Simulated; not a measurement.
# SnSi2NH6F: results and run times by method

SnSi2NH6F (SMILES F[SiH2][N]([SiH3])[SnH]) has 11 atoms, and is taken here as neutral and with spin multiplicity 1. A run at the CCSD(T)/def2-SVP level (120 basis functions) took 22 s, on 2 threads of an Arm Neoverse V1. Every run below took under a minute.

Neighbour distances include: Sn–N 2.08 Å, Si–F 1.63 Å, Si–N 1.74 to 1.75 Å, Sn–H 1.80 Å. Single points, computed with an electronic-structure code. Settings: core potential. Hardware for each run: 2 threads of an Arm Neoverse V1.

| Method | Basis | Energy (hartree) | Correlation energy (hartree) | HOMO–LUMO gap (eV) | Dipole (D) | Wall time | Notes |
| --- | --- | --- | --- | --- | --- | --- | --- |
| PBE0 | def2-SVPD (171 functions) | −950.88711 | – | 4.43 | 2.97 | 8.1 s | also forces |
| MP2 | def2-TZVPP (280 functions) | −949.83186 | −1.02252 | – | – | 12 s | 16 frozen orbitals |
| CCSD(T) | def2-SVP (120 functions) | −949.11317 | −0.72180 | – | – | 22 s | 16 frozen orbitals |

No ratio to PBE0/def2-SVPD is drawn for MP2/def2-TZVPP or CCSD(T)/def2-SVP, since the runs differ in settings.

Another geometry was used too. Neighbour distances include: Sn–N 2.09 Å, Si–F 1.61 Å, Si–N 1.73 to 1.75 Å, Sn–H 1.85 Å. Single point, computed with an electronic-structure code. Settings: def2-SVP (120 functions); no search from other starts; core potential. r²SCAN-D4 took 3.0 s on 2 threads of an Arm Neoverse V1. Result: energy −951.22238 hartree, HOMO–LUMO gap 2.81 eV.

The CCSD(T)/def2-SVP run was launched with `dft run input.yaml --threads 2 --pin off --max-ram 5220MiB --events-out events.jsonl --progress --plain --runs-dir runs`.

Times are wall-clock times, each measured once on a host shared with other jobs, which makes it rough. The program was a development build of December 2026, and later builds may differ in speed. Unless noted, its times include a search for a lower state from other starts. Results belong to these settings; their convergence is not shown here.
